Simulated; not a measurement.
C6H4Ge at 11 levels of theory: results, times and hardware

C6H4Ge (SMILES C#[C][GeH]([C]#C)[C]#C) has 11 atoms, and is taken here as neutral and with spin multiplicity 1. A run at the CCSD(T)/def2-TZVPP level (290 basis functions) finished in 5.2 min, on 4 threads of an Intel Xeon Platinum 8259CL (Cascade Lake).

Neighbour distances: Ge–C 1.89 Å, C–C 1.20 Å, Ge–H 1.53 Å, C–H 1.07 Å. Single points, run with an electronic-structure code. Each run used 4 threads of an Intel Xeon Platinum 8259CL (Cascade Lake).

Method     Basis                       Energy (hartree)  Correlation energy (hartree)  HOMO–LUMO gap (eV)  Dipole (D)  Wall time  Notes
LDA        def2-TZVPP (290 functions)  −2302.61476       –                             5.65                –           1.8 s
BLYP-D4    def2-TZVPP (290 functions)  −2307.92997       –                             5.64                –           2.8 s
B97M-V     def2-TZVPP (290 functions)  −2307.55145       –                             6.12                –           9.0 s
r²SCAN-D4  def2-TZVPP (290 functions)  −2307.77873       –                             6.12                0.27        5.5 s      also forces
HSE06-D4   def2-TZVPP (290 functions)  −2307.36762       –                             7.03                –           4.8 s
LC-ωPBE    def2-TZVPP (290 functions)  −2307.45926       –                             12.90               –           3.7 s
PBE0-D4    def2-TZVPP (290 functions)  −2307.38070       –                             7.81                –           4.4 s
B2PLYP     def2-TZVPP (290 functions)  −2307.37331       –                             –                   –           8.5 s      15 frozen orbitals
MP2        def2-QZVPP (551 functions)  −2306.32233       −1.45791                      –                   –           35 s       15 frozen orbitals
RPA@PBE    def2-TZVPP (290 functions)  −2306.52284       −1.78663                      –                   –           7.0 s      15 frozen orbitals
CCSD(T)    def2-TZVPP (290 functions)  −2306.03521       −1.22096                      –                   –           5.2 min    15 frozen orbitals

At the same numerical settings on the same kind of machine, B2PLYP/def2-TZVPP took about 4.7 times as long as LDA/def2-TZVPP, RPA@PBE/def2-TZVPP about 3.9 times and CCSD(T)/def2-TZVPP about 170 times. No ratio to LDA/def2-TZVPP is drawn for r²SCAN-D4/def2-TZVPP or MP2/def2-QZVPP, since the runs differ in settings.

The CCSD(T)/def2-TZVPP run was launched with:
    dft run in.yaml --threads 4 --pin off --events-out ev --progress --plain --max-ram 11315MiB

Times are wall-clock times, each measured once on a shared host, where other jobs can slow it. The times of the program are those of a development build of December 2026. Unless noted, its times include a search for a lower state from other starts. The results hold for the settings shown, and need not be converged.
